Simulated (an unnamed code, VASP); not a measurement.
How long does HSE06 take for Mo3S6?

The system is a slab of composition Mo3S6. A run at the HSE06 level (9 atoms, 9×9×1 k mesh) finished in 2.1 min in the unnamed code, on 8 threads of an Intel Xeon 6975P-C (Granite Rapids).

Cell: 9 atoms, edges of 3.151, 3.151 and 50.485 Å, angles of 90°, 90° and 120°. Single points with bands on a path, computed with the unnamed code. Settings: no spin polarisation. Each one ran with 8 threads of an Intel Xeon 6975P-C (Granite Rapids).

Method  Basis                         k mesh   Gap (eV)  Largest force (eV/Å)  Wall time  Notes
PBE     PAW (an earlier set), 420 eV  9×9×1    1.08      0.119                 5.2 s      also forces and stress
r²SCAN  PAW (an earlier set), 500 eV  12×12×1  1.12      0.211                 12 s       also forces and stress
HSE06   PAW (an earlier set), 420 eV  9×9×1    1.64      –                     2.1 min

No ratio to PBE is drawn for r²SCAN or HSE06, since the runs differ in settings. From PBE to HSE06 the gap goes from 1.08 to 1.64 eV.

The starting cell is the same as above. Relaxations of the atoms and part of the cell, computed with the unnamed code. Settings: a 12×12×1 k mesh; no spin polarisation. Each one ran with 8 threads of an Intel Xeon 6975P-C (Granite Rapids).

Method         Basis                         Gap (eV)  Wall time
LDA            PAW (an earlier set), 420 eV  0.97      22 s
r²SCAN-D3(BJ)  PAW (an earlier set), 500 eV  1.17      54 s

No cost ratio is given, since the runs differ in settings.

Another structure of this composition: 9 atoms, edges of 3.116, 3.116 and 52.700 Å, angles of 90°, 90° and 120°. Single point with forces, stress and fields on a grid, computed with VASP 6.6.1. Settings: plane waves to 520 eV with PAW (Mo_sv, S); a 6×6×1 k mesh; no spin polarisation; HSE06 (PRECFOCK = Fast). Result: gap 1.35 eV, largest force 0.428 eV/Å.

The HSE06 (unnamed code) run was launched with:
    dft run input.yaml --threads 8 --pin off --max-ram 20480MiB --backend cpu --events-out ev --progress --plain --runs-dir out

Each time is the wall time of a single run on a shared host, where other jobs can slow it. The times of the unnamed code are those of a development build of December 2026. Gaps lie between the cell's highest filled and lowest empty level on the k mesh. The results hold for the settings shown, and need not be converged.
